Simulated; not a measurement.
Be6O5: results and run times by method

Be6O5 has 11 atoms, and is taken here as neutral and with spin multiplicity 1. A run at the CCSD(T)/def2-SVP level (124 basis functions) needed 27 s, on 4 threads of an Arm Neoverse V2, building on an earlier run.

Neighbour distances: Be–O 1.43 to 1.44 Å, Be–Be 2.06 Å. Single points, run with an electronic-structure code. Settings: no search from other starts.

Method     Basis                      Energy (hartree)  Correlation energy (hartree)  HOMO–LUMO gap (eV)  Wall time  Hardware                                                Notes
PBE-D4     def2-TZVP (269 functions)  −464.81979        –                             4.35                2.6 s      4 threads, Arm Neoverse V2                              started from an earlier run
B97M-V     def2-TZVP (269 functions)  −465.41578        –                             4.41                10 s       4 threads, Arm Neoverse V2                              started from an earlier run
r²SCAN-D4  def2-TZVP (269 functions)  −465.16397        –                             4.81                4.8 s      4 threads, Arm Neoverse V2                              started from an earlier run
HF         6-31G (99 functions)       −462.67469        –                             11.70               0.45 s     4 threads, Arm Neoverse V2
B3LYP-D4   6-31G (99 functions)       −465.19957        –                             5.91                1.3 s      4 threads, Arm Neoverse V2
PBE0-D4    def2-TZVP (269 functions)  −464.83990        –                             6.15                3.6 s      4 threads, Intel Xeon Platinum 8488C (Sapphire Rapids)  started from an earlier run
ωB97M-V    def2-TZVP (269 functions)  −465.28473        –                             9.38                11 s       4 threads, Arm Neoverse V2                              started from an earlier run
B2PLYP     def2-TZVP (269 functions)  −465.12989        –                             –                   8.5 s      4 threads, Arm Neoverse V2                              5 frozen orbitals; started from an earlier run
MP2        def2-TZVP (269 functions)  −464.52021        −1.55759                      –                   4.0 s      4 threads, Arm Neoverse V2                              5 frozen orbitals; started from an earlier run
RPA@PBE    def2-TZVP (269 functions)  −465.31072        −2.43456                      –                   8.0 s      4 threads, Arm Neoverse V2                              5 frozen orbitals; started from an earlier run
CCSD(T)    def2-SVP (124 functions)   −463.47905        −1.10961                      –                   27 s       4 threads, Arm Neoverse V2                              5 frozen orbitals; started from an earlier run

No ratio to PBE-D4/def2-TZVP is drawn for the higher levels, because of different hardware or settings or a start from an earlier run.

The CCSD(T)/def2-SVP run was launched with:
    dft run in.yaml --threads 4 --pin off --events-out ev --progress --plain --max-ram 4787MiB

Times are wall-clock times, each measured once on a host shared with other jobs, which makes it rough. The times of the program are those of a development build of December 2026. Results belong to these settings; their convergence is not shown here.
